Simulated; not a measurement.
# How long does r²SCAN take for AlSi2NH7?

AlSi2NH7 (SMILES [AlH2][SiH]=[NH+][SiH3]) has 11 atoms, and is taken here with a charge of +1 and with spin multiplicity 1. A run at the r²SCAN-D4/def2-SVP level (103 basis functions) needed 1.1 s, on 2 threads of an Intel Xeon 6975P-C (Granite Rapids). Every run below took under ten seconds.

Neighbour distances include: Al–Si 2.51 Å, Si–N 1.69 to 1.80 Å, Si–H 1.45 to 1.48 Å, Al–H 1.54 to 1.55 Å. Single points, run with an electronic-structure code. Hardware for each run: 2 threads of an Intel Xeon 6975P-C (Granite Rapids).

| Method | Basis | Energy (hartree) | HOMO–LUMO gap (eV) | Wall time | Notes |
| --- | --- | --- | --- | --- | --- |
| r²SCAN-D4 | def2-SVP (103 functions) | −879.68811 | 3.31 | 1.1 s | no search from other starts |
| HF | STO-3G (39 functions) | −867.91425 | – | 0.12 s |  |

No cost ratio is given, since the runs differ in settings.

The r²SCAN-D4/def2-SVP run was launched with `dft run input.yaml --threads 2 --pin off --max-ram 4350MiB --events-out events.jsonl --progress --plain --runs-dir runs`.

Times are wall-clock times, each measured once on a host shared with other jobs, which makes it rough. The program was a development build of December 2026, and later builds may differ in speed. Unless noted, its times include a search for a lower state from other starts. Results belong to these settings; their convergence is not shown here.
